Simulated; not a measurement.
# How long does CCSD(T) take for GeSi2H5Cl?

GeSi2H5Cl (SMILES [SiH3][SiH2][Ge][Cl]) has 9 atoms, and is taken here as neutral and with spin multiplicity 1. A run at the CCSD(T)/def2-SVP level (111 basis functions) finished in 11 s, on 2 threads of an Arm Neoverse V2. Every run below took under a minute.

Neighbour distances: Ge–Cl 2.22 Å, Ge–Si 2.48 Å, Si–Si 2.35 Å, Si–H 1.49 to 1.50 Å. Single points, run with an electronic-structure code. Hardware for each run: 2 threads of an Arm Neoverse V2.
- PBE0 (def2-TZVPD, 231 functions; also forces): 14 s; energy −3118.58651 hartree, HOMO–LUMO gap 3.23 eV, dipole 1.70 D
- MP2 (def2-TZVPP, 244 functions; 24 frozen orbitals): 9.6 s; energy −3116.36397 hartree, correlation energy −0.66684 hartree
- CCSD(T) (def2-SVP, 111 functions; 24 frozen orbitals): 11 s; energy −3115.68215 hartree, correlation energy −0.61356 hartree

No ratio to PBE0/def2-TZVPD is drawn for MP2/def2-TZVPP or CCSD(T)/def2-SVP, since the runs differ in settings.

Another geometry was used too. Neighbour distances: Ge–Cl 2.17 Å, Ge–Si 2.46 Å, Si–Si 2.32 Å, Si–H 1.46 to 1.48 Å. Single point, computed with an electronic-structure code. Settings: def2-SVP (111 functions); no search from other starts. r²SCAN-D4 took 2.6 s on 2 threads of an Arm Neoverse V2. Result: energy −3118.53241 hartree, HOMO–LUMO gap 1.82 eV.

The CCSD(T)/def2-SVP run was launched with `dft run input.yaml --threads 2 --pin off --max-ram 4350MiB --events-out events.jsonl --progress --plain --runs-dir runs`.

Times are wall-clock times, each measured once on a host shared with other jobs, which makes it rough. The times of the program are those of a development build of December 2026. Unless noted, its times include a search for a lower state from other starts. Results belong to these settings; their convergence is not shown here.
